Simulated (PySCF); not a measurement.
# C9H16 at 2 levels of theory: results, times and hardware

C9H16 (SMILES CCC1CCCC12CC2) has 25 atoms, and is taken here as neutral and with spin multiplicity 1. A run at the B3LYP/def2-SVP level (206 basis functions) took 20 s in PySCF, on 1 thread of an Arm Neoverse V1.

Neighbour distances: C–C 1.50 to 1.54 Å, C–H 1.08 to 1.09 Å. NMR calculation, run with PySCF 2.14.0 (with in-house routines). Settings: pcSseg-1 (233 functions); density fitting; continuum solvent, benzene. WP04 took 53 s on 1 thread of an Arm Neoverse V1. Result: mean C shielding 145.4 ppm, mean H shielding 30.86 ppm, HOMO–LUMO gap 8.62 eV.

The geometry is the same as above. Single point, run with PySCF 2.14.0 (with in-house routines). Settings: def2-SVP (206 functions); density fitting; continuum solvent, benzene. B3LYP took 20 s on 1 thread of an Arm Neoverse V1. Result: energy −352.31258 hartree, HOMO–LUMO gap 8.63 eV, dipole 0.18 D.

Times are wall-clock times, each measured once on a shared host, where other jobs can slow it. The results hold for the settings shown, and need not be converged.
